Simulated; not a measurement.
# How long does r²SCAN take for MgZrH4?

The system is a crystal of composition MgZrH4. A run at the r²SCAN level (6 atoms, 8×8×10 k mesh) took 7.6 s, on 1 thread of an Intel Xeon 6975P-C (Granite Rapids). Every run below took under a minute.

Cell: 6 atoms, space group Cmmm, edges of 4.075, 4.075 and 3.455 Å, angles of 90°, 90° and 91.1°, 9.56 Å³ per atom. Single points with forces and stress, run with an electronic-structure code. Settings: an 8×8×10 k mesh; no spin polarisation. Hardware for each run: 1 thread of an Intel Xeon 6975P-C (Granite Rapids).
- PBE (plane waves to 420 eV with PAW; also bands on a path, DOS, Bader charges, populations and fields on a grid): 42 s; no gap, pressure 0.0 GPa, largest force 0.001 eV/Å
- r²SCAN (plane waves to 500 eV with PAW): 7.6 s; no gap, pressure −0.9 GPa, largest force 0.031 eV/Å

No cost ratio is given, since the runs differ in settings.

The r²SCAN run was launched with `dft run input.yaml --threads 1 --pin off --max-ram 2560MiB --backend cpu --events-out ev --progress --plain --runs-dir out`.

Times are wall-clock times, each measured once on a host shared with other jobs, which makes it rough. The times of the program are those of a development build of December 2026. The results hold for the settings shown, and need not be converged.
